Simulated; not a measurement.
# CuSn15Se16: results and run times by method

The system is a supercell of composition CuSn15Se16. A run at the HSE06 level (32 atoms, 1×1×1 shifted k mesh) finished in 77 s, on one NVIDIA H100 GPU and 2 threads of an AMD EPYC 7R13 (Zen 3), building on an earlier run.

Cell: 32 atoms, edges of 11.812, 8.416 and 9.117 Å, angles of 90°, 28.32 Å³ per atom. Single points with forces, computed with an electronic-structure code. Settings: a 1×1×1 shifted k mesh; spin-polarised; total moment held. Hardware for each run: one NVIDIA H100 GPU and 2 threads of an AMD EPYC 7R13 (Zen 3).

| Method | Basis | Gap (eV) | Largest force (eV/Å) | Net moment (μB) | Wall time | Notes |
| --- | --- | --- | --- | --- | --- | --- |
| PBE | PAW (an earlier set), 550 eV | 0.17 | 0.015 | 1.00 | 5.8 s |  |
| r²SCAN | PAW (an earlier set), 500 eV | 0.30 | 0.241 | 1.00 | 7.3 s |  |
| HSE06 | PAW (an earlier set), 420 eV | – | 0.238 | – | 77 s | started from an earlier run; also populations, field gradients and analysis of states |

No ratio to PBE is drawn for r²SCAN or HSE06, since the runs differ in settings. At one k point in this cell, the results of HSE06 may be off.

Each time is the wall time of a single run on a host shared with other jobs, which makes it rough. Other jobs may have used the GPU too. The times of the program are those of a development build of December 2026. With spin, its times can include a search for a lower state. Gaps lie between the cell's highest filled and lowest empty level on the k mesh. The 1×1×1 mesh is coarse, and a denser one would cost more. The results hold for the settings shown, and need not be converged.
